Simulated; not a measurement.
The cost of calculations on C24H66O20Sn12

C24H66O20Sn12 has 122 atoms, and is taken here with a charge of +2 and with spin multiplicity 3, which need not be its ground state. A run at the PBE0-D4/def2-SVP level (1258 basis functions) took 82 s, on one NVIDIA H100 GPU and 11 threads of an AMD EPYC 7R13 (Zen 3). Every run below took under five minutes.

Neighbour distances include: Sn–Sn 3.26 to 3.39 Å, Sn–O 2.06 to 2.16 Å, Sn–C 2.14 to 2.15 Å, C–C 1.52 Å. Single points, computed with an electronic-structure code. Settings: def2-SVP (1258 functions); unrestricted; no search from other starts; density fitting; core potential. Hardware for each run: one NVIDIA H100 GPU and 11 threads of an AMD EPYC 7R13 (Zen 3).

Method   Energy (hartree)  Wall time  Notes
PBE-D4   −5026.22250       22 s       started from an earlier run
PBE0-D4  −5026.43672       82 s

No cost ratio is given, since the runs differ in settings.

The PBE0-D4 run was launched with:
    dft run in.yaml --threads 11 --pin off --events-out ev --progress --plain --max-ram 174080MiB --backend cuda --devices 0, --max-vram 75GiB

Times are wall-clock times, each measured once on a shared host, where other jobs can slow it. The program was a development build of December 2026, and later builds may differ in speed. The results hold for the settings shown, and need not be converged.
